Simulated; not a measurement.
# C3H8Ge at 2 levels of theory: results, times and hardware

C3H8Ge has 12 atoms, and is taken here with a charge of +1 and with spin multiplicity 2. A run at the r²SCAN-D4/def2-SVP level (114 basis functions) needed 4.5 s, on 2 threads of an Arm Neoverse V1.

Neighbour distances: Ge–C 2.08 Å, C–C 1.51 to 1.54 Å, Ge–H 1.63 Å, C–H 1.09 to 1.10 Å. Single points, computed with an electronic-structure code. Settings: unrestricted. Each one ran with 2 threads of an Arm Neoverse V1.

| Method | Basis | Energy (hartree) | Wall time | Notes |
| --- | --- | --- | --- | --- |
| r²SCAN-D4 | def2-SVP (114 functions) | −2195.35876 | 4.5 s | no search from other starts |
| HF | STO-3G (41 functions) | −2168.38022 | 0.30 s |  |

No cost ratio is given, since the runs differ in settings.

The r²SCAN-D4/def2-SVP run was launched with `dft run input.yaml --threads 2 --pin off --max-ram 4350MiB --events-out events.jsonl --progress --plain --runs-dir runs`.

Each time is the wall time of a single run on a host shared with other jobs, which makes it rough. The times of the program are those of a development build of December 2026. Unless noted, its times include a search for a lower state from other starts. The results hold for the settings shown, and need not be converged.
